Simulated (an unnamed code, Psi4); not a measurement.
# CH6B: results and run times by method

CH6B has 8 atoms, and is taken here as neutral and with spin multiplicity 2.

Neighbour distances: B–C 1.65 Å, C–H 1.10 Å, B–H 1.23 Å. Single points, computed with the unnamed code. Settings: STO-3G (16 functions); unrestricted. Each run used 1 thread of an Arm Neoverse V2.

| Method | Energy (hartree) | Correlation energy (hartree) | Wall time | Notes |
| --- | --- | --- | --- | --- |
| BLYP | −65.57061 | – | 5.7 s |  |
| PBE | −65.51666 | – | 3.9 s |  |
| r²SCAN | −65.58016 | – | 11 s |  |
| HF | −65.08940 | – | 0.14 s |  |
| B3LYP | −65.63403 | – | 2.5 s |  |
| PBE0 | −65.53345 | – | 2.6 s |  |
| ωB97M-V | −65.57765 | – | 28 s |  |
| B2PLYP | −65.46952 | – | 4.8 s | 2 frozen orbitals |
| MP2 | −65.18068 | −0.09128 | 0.16 s | 2 frozen orbitals |
| RPA@PBE | −65.31844 | −0.25047 | 5.4 s | 2 frozen orbitals |
| CCSD(T) | −65.22028 | −0.13088 | 0.28 s | 2 frozen orbitals |
| CCSDT | −65.22068 | −0.13128 | 1.4 s | 2 frozen orbitals |
| CCSDT(Q) | −65.22073 | −0.13133 | 1.7 s | 2 frozen orbitals |
| CCSDTQ | −65.22075 | −0.13135 | 55 s | 2 frozen orbitals |

No ratio to PBE is drawn for the higher levels, because of different settings or searches for a lower state. CCSDTQ lies 0.47 millihartree below CCSD(T).

The geometry is the same as above. Single points, run with Psi4 1.11. Settings: def2-TZVP (98 functions); unrestricted.

| Method | Energy (hartree) | Correlation energy (hartree) | Dipole (D) | Notes |
| --- | --- | --- | --- | --- |
| ωB97X-V | −66.41985 | – | 0.51 |  |
| DSD-PBEP86 | −66.28269 | – | – | 2 frozen orbitals; density fitting for correlation |
| MP3 | −66.23800 | −0.32567 | – | 2 frozen orbitals |
| CCSD(T) | −66.25605 | −0.34372 | – | 2 frozen orbitals |

No ratio to ωB97X-V is drawn for DSD-PBEP86, MP3 or CCSD(T), since the runs differ in hardware or settings. The T1 diagnostic reaches 0.054, so coupled cluster is less dependable here than usual.

The CCSD(T)/def2-TZVP run was launched with `psi4 input.inp input.out -n 1`.

Times are wall-clock times, each measured once on a shared host, where other jobs can slow it. The unnamed code was a development build of December 2026, and later builds may differ in speed. Unless noted, its times include a search for a lower state from other starts. The results hold for the settings shown, and need not be converged.
